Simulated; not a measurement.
# C8H24Ge3 at 2 levels of theory: results, times and hardware

C8H24Ge3 (SMILES [CH3][Ge]([CH3])([CH3])[Ge]([CH3])([CH3])[Ge]([CH3])([CH3])[CH3]) has 35 atoms, and is taken here as neutral and with spin multiplicity 3, which need not be its ground state. A run at the PBE0-D4/def2-SVP level (328 basis functions) needed 82 s, on 4 threads of an Arm Neoverse V1. Every run below took under five minutes.

Neighbour distances: Ge–Ge 2.43 Å, Ge–C 1.97 Å, C–H 1.10 Å. Single points, computed with an electronic-structure code. Settings: def2-SVP (328 functions); unrestricted; no search from other starts. Each one ran with 4 threads of an Arm Neoverse V1.
- PBE-D4 (started from an earlier run): 57 s; energy −6547.79260 hartree
- PBE0-D4: 82 s; energy −6548.02811 hartree

No cost ratio is given, since the runs differ in settings.

The PBE0-D4 run was launched with `dft run in.yaml --threads 4 --pin off --events-out ev --progress --plain --max-ram 6963MiB`.

Times are wall-clock times, each measured once on a shared host, where other jobs can slow it. The times of the program are those of a development build of December 2026. The results hold for the settings shown, and need not be converged.
